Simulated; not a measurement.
# The cost of calculations on GaSi2H5

GaSi2H5 has 8 atoms, and is taken here with a charge of −1 and with spin multiplicity 2. A run at the CCSD(T)/cc-pVTZ-DK level (181 basis functions) took 3.7 min, on 2 threads of an Intel Xeon at 2.8 GHz. Every run below took under five minutes.

Neighbour distances: Ga–Si 2.59 Å, Si–Si 2.34 Å, Si–H 1.49 to 1.50 Å. Single points, computed with an electronic-structure code. Each run used 2 threads of an Intel Xeon at 2.8 GHz.

| Method | Basis | Energy (hartree) | Correlation energy (hartree) | Wall time | Notes |
| --- | --- | --- | --- | --- | --- |
| LDA | aug-pcseg-2 (274 functions) | −2501.54756 | – | 24 s | restricted open-shell; also forces |
| CCSD(T) | cc-pVTZ-DK (181 functions) | −2524.58778 | −0.39186 | 3.7 min | 24 frozen orbitals; unrestricted |

No ratio is drawn from the two times, since the runs differ in settings.

Another geometry was used too. Neighbour distances: Ga–Si 2.62 Å, Si–Si 2.36 Å, Si–H 1.49 to 1.50 Å. Single point, computed with an electronic-structure code. Settings: def2-TZVPD (185 functions); unrestricted; no search from other starts. PBE0 took 30 s on 1 thread of an AMD EPYC (Zen 3). Result: energy −2506.36104 hartree.

The CCSD(T)/cc-pVTZ-DK run was launched with `dft run in.yaml --threads 2 --pin off --events-out ev --progress --plain --max-ram 4352MiB`.

Each time is the wall time of a single run on a host shared with other jobs, which makes it rough. The times of the program are those of a development build of December 2026. Unless noted, its times include a search for a lower state from other starts. Results belong to these settings; their convergence is not shown here.
